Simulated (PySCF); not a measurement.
# The cost of calculations on C5H4BrNO

C5H4BrNO has 12 atoms, and is taken here as neutral and with spin multiplicity 1. A run at the B3LYP-D3(BJ)/cc-pVDZ level (145 basis functions) needed 6.3 s in PySCF, on 1 thread of an AMD EPYC 9R14 (Zen 4). Every run below took under a minute.

Neighbour distances: N–O 1.28 Å, C–N 1.36 Å, C–C 1.39 Å, C–H 1.09 Å. No bond of normal length joins C5H4NO and Br, which come within 2.57 Å. Single points, run with PySCF 2.14.0 (with in-house routines). Settings: density fitting. Hardware for each run: 1 thread of an AMD EPYC 9R14 (Zen 4).

| Method | Basis | Energy (hartree) | HOMO–LUMO gap (eV) | Dipole (D) | Wall time |
| --- | --- | --- | --- | --- | --- |
| B3LYP-D3(BJ) | cc-pVDZ (145 functions) | −2896.97202 | 2.34 | 0.68 | 6.3 s |
| ωB97X-D3(BJ) | ma-def2-TZVP (321 functions) | −2897.06141 | 6.89 | 1.18 | 25 s |

No ratio is drawn from the two times, since the runs differ in settings.

Each time is the wall time of a single run on a host shared with other jobs, which makes it rough. The results hold for the settings shown, and need not be converged.
